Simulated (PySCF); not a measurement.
# C5H7N3S: results and run times by method

C5H7N3S (SMILES CC=Nc1sncc1N) has 16 atoms, and is taken here as neutral and with spin multiplicity 1. An NMR calculation at the PBE0/pcSseg-1 level (195 basis functions) took 80 s in PySCF, on 1 thread of an AMD EPYC. Every run below took under five minutes.

Neighbour distances include: N–S 1.63 Å, C–S 1.74 Å, C–N 1.27 to 1.39 Å, C–C 1.39 to 1.48 Å. NMR calculation, computed with PySCF 2.14.0 (with in-house routines). Settings: pcSseg-1 (195 functions); density fitting; continuum solvent, chloroform. BHandHLYP took 16 s on 1 thread of an AMD EPYC 9R45 (Zen 5). Result: mean C shielding 54.3 ppm, mean H shielding 27.49 ppm, HOMO–LUMO gap 6.55 eV.

Another geometry was used too. Neighbour distances include: N–S 1.63 Å, C–S 1.77 Å, C–N 1.27 to 1.37 Å, C–C 1.39 to 1.48 Å. NMR calculation with field gradients and a triplet excitation, run with PySCF 2.14.0 (with in-house routines). Settings: pcSseg-1 (195 functions); density fitting. PBE0 took 80 s on 1 thread of an AMD EPYC. Result: mean C shielding 60.3 ppm, mean H shielding 27.37 ppm, HOMO–LUMO gap 4.39 eV.

Times are wall-clock times, each measured once on a shared host, where other jobs can slow it. Results belong to these settings; their convergence is not shown here.
